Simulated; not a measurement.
How long does CCSD(T) take for C2H7B?

C2H7B has 10 atoms, and is taken here as neutral and with spin multiplicity 3, which need not be its ground state. A run at the CCSD(T)/def2-TZVP level (135 basis functions) took 40 s, on 2 threads of an Arm Neoverse V1.

Neighbour distances: B–C 1.56 Å, C–H 1.10 to 1.11 Å, B–H 1.21 Å. Single points, computed with an electronic-structure code. Settings: def2-TZVP (135 functions); unrestricted; no search from other starts. Each one ran with 4 threads of an AMD EPYC 7R43 (Zen 3).

Method     Energy (hartree)  Wall time  Notes
PBE-D4     −104.95025        2.0 s      started from an earlier run
r²SCAN-D4  −105.03951        3.3 s      started from an earlier run
PBE0-D4    −104.96649        4.5 s

No ratio to PBE-D4 is drawn for r²SCAN-D4 or PBE0-D4, because of different settings or a start from an earlier run.

Another geometry was used too. Neighbour distances: B–C 1.56 to 1.70 Å, C–H 1.09 to 1.10 Å, B–H 1.28 Å. Single point, computed with an electronic-structure code. Settings: def2-TZVP (135 functions); unrestricted. CCSD(T) (3 frozen orbitals) took 40 s on 2 threads of an Arm Neoverse V1. Result: energy −104.87599 hartree, correlation energy −0.49663 hartree.

The CCSD(T) run was launched with:
    dft run input.yaml --threads 2 --pin off --max-ram 4350MiB --events-out events.jsonl --progress --plain --runs-dir runs

Times are wall-clock times, each measured once on a host shared with other jobs, which makes it rough. The program was a development build of December 2026, and later builds may differ in speed. Unless noted, its times include a search for a lower state from other starts. The results hold for the settings shown, and need not be converged.
